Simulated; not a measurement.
# How long does CCSD(T) take for CH7GeNSi?

CH7GeNSi (SMILES [CH2]1N[SiH2][GeH2]1) has 11 atoms, and is taken here as neutral and with spin multiplicity 1. A run at the CCSD(T)/def2-TZVPP level (250 basis functions) needed 43 s, on 4 threads of an AMD EPYC 9R45 (Zen 5). Every run below took under a minute.

Neighbour distances include: Ge–Si 2.37 Å, Ge–C 2.00 Å, Si–N 1.73 Å, C–N 1.46 Å. Single points, computed with an electronic-structure code. Each one ran with 4 threads of an AMD EPYC 9R45 (Zen 5).

| Method | Basis | Energy (hartree) | Correlation energy (hartree) | HOMO–LUMO gap (eV) | Dipole (D) | Wall time | Notes |
| --- | --- | --- | --- | --- | --- | --- | --- |
| LDA | def2-TZVPP (250 functions) | −2458.43445 | – | 4.32 | – | 0.50 s |  |
| BLYP-D4 | def2-TZVPP (250 functions) | −2463.62288 | – | 4.46 | – | 0.75 s |  |
| B97M-V | def2-TZVPP (250 functions) | −2463.13258 | – | 5.04 | – | 2.9 s |  |
| r²SCAN-D4 | def2-TZVPP (250 functions) | −2463.51138 | – | 5.06 | 1.04 | 1.6 s | also forces |
| HSE06-D4 | def2-TZVPP (250 functions) | −2463.10037 | – | 5.86 | – | 1.4 s |  |
| PBE0-D4 | def2-TZVPP (250 functions) | −2463.11266 | – | 6.64 | – | 1.2 s |  |
| r²SCAN0-D4 | def2-TZVPP (250 functions) | −2463.47967 | – | 7.02 | – | 1.7 s |  |
| PBE-QIDH | def2-TZVPP (250 functions) | −2462.67954 | – | – | – | 2.1 s | 16 frozen orbitals |
| MP2 | def2-QZVPP (483 functions) | −2461.84530 | −1.06262 | – | – | 8.5 s | 16 frozen orbitals |
| RPA@PBE | def2-TZVPP (250 functions) | −2461.93424 | −1.27194 | – | – | 1.9 s | 16 frozen orbitals |
| CCSD(T) | def2-TZVPP (250 functions) | −2461.56177 | −0.83454 | – | – | 43 s | 16 frozen orbitals |

At the same numerical settings on the same kind of machine, PBE-QIDH/def2-TZVPP took about 0.74 times as long as B97M-V/def2-TZVPP, RPA@PBE/def2-TZVPP about 0.65 times and CCSD(T)/def2-TZVPP about 15 times. A ratio under one can come from fewer iterations or a quieter host. No ratio to B97M-V/def2-TZVPP is drawn for MP2/def2-QZVPP, since the runs differ in settings.

The CCSD(T)/def2-TZVPP run was launched with `dft run in.yaml --threads 4 --pin off --events-out ev --progress --plain --max-ram 10444MiB`.

Times are wall-clock times, each measured once on a shared host, where other jobs can slow it. The program was a development build of December 2026, and later builds may differ in speed. Unless noted, its times include a search for a lower state from other starts. The results hold for the settings shown, and need not be converged.
